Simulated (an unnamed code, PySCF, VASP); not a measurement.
# What PBE cost for HCl

The system is HCl in a periodic box. A run at the G₀W₀@PBE0 level (2 atoms, 1×1×1 k mesh) finished in PySCF, on 2 threads of an Intel Xeon at 2.5 GHz (Skylake/Cascade Lake), building on an earlier run.

Cell: 2 atoms, edges of 11.730, 12.230 and 12.730 Å, angles of 90°. Single points, run with the unnamed code. Settings: a 1×1×1 k mesh; no spin polarisation. Each one ran with one NVIDIA H100 GPU and 2 threads of an AMD EPYC 7R13 (Zen 3).

| Method | Basis | Gap (eV) | Largest force (eV/Å) | Wall time | Notes |
| --- | --- | --- | --- | --- | --- |
| PBE | PAW, 420 eV | 6.80 | 0.002 | 1.4 s | also forces |
| RPBE | PAW, 420 eV | 6.73 | 0.004 | 1.5 s | also forces |
| r²SCAN | PAW, 500 eV | 7.71 | 0.324 | 2.2 s | also forces |
| HSE06-D3(BJ) | PAW, 420 eV | 8.25 | – | 4.7 s |  |

No ratio to PBE is drawn for r²SCAN or HSE06-D3(BJ), since the runs differ in settings. From PBE to HSE06-D3(BJ) the gap goes from 6.80 to 8.25 eV.

Another structure of this composition: 2 atoms, edges of 11.000, 10.000 and 10.000 Å, angles of 90°. Single points, run with PySCF 2.14.0. Settings: Gaussian basis 6-31g* (all-electron); a 1×1×1 k mesh; no spin polarisation; integrals read from an earlier run. Each run used 2 threads of an Intel Xeon at 2.5 GHz (Skylake/Cascade Lake).

| Method | Gap (eV) | Correlation energy (eV/atom) | Notes |
| --- | --- | --- | --- |
| RPA@PBE | – | −2.962 | 5 frozen bands |
| G₀W₀@PBE0 | 15.61 | – | 5 frozen bands |

The 15.61 eV of G₀W₀@PBE0 is a quasiparticle gap; its starting point has 10.09 eV.

Cell: 2 atoms, edges of 11.730, 12.230 and 12.730 Å, angles of 90°. Single points with forces and stress, computed with VASP 6.6.1. Settings: a 1×1×1 k mesh; no spin polarisation.

| Method | Basis | Gap (eV) | Largest force (eV/Å) | Hardware |
| --- | --- | --- | --- | --- |
| PBE-D4 | PAW (Cl, H), 400 eV | 6.84 | 0.086 | 1 MPI rank, Intel Xeon |
| r²SCAN | PAW (Cl, H), 440 eV | 7.75 | 0.382 | 1 MPI rank, Intel Xeon Platinum 8481C (Sapphire Rapids) |
| HSE06-D3(BJ) | PAW (Cl, H), 400 eV | 8.27 | 0.429 | 1 MPI rank, Intel Xeon |

The gap is 1.43 eV wider with HSE06-D3(BJ) than with PBE-D4.

The G₀W₀@PBE0 run was launched with `OMP_NUM_THREADS=2 python -u run.py > log`.

Times are wall-clock times, each measured once on a host shared with other jobs, which makes it rough. Other jobs may have used the GPU too. The times of the unnamed code are those of a development build of December 2026. Gaps lie between the cell's highest filled and lowest empty level on the k mesh. The results hold for the settings shown, and need not be converged.
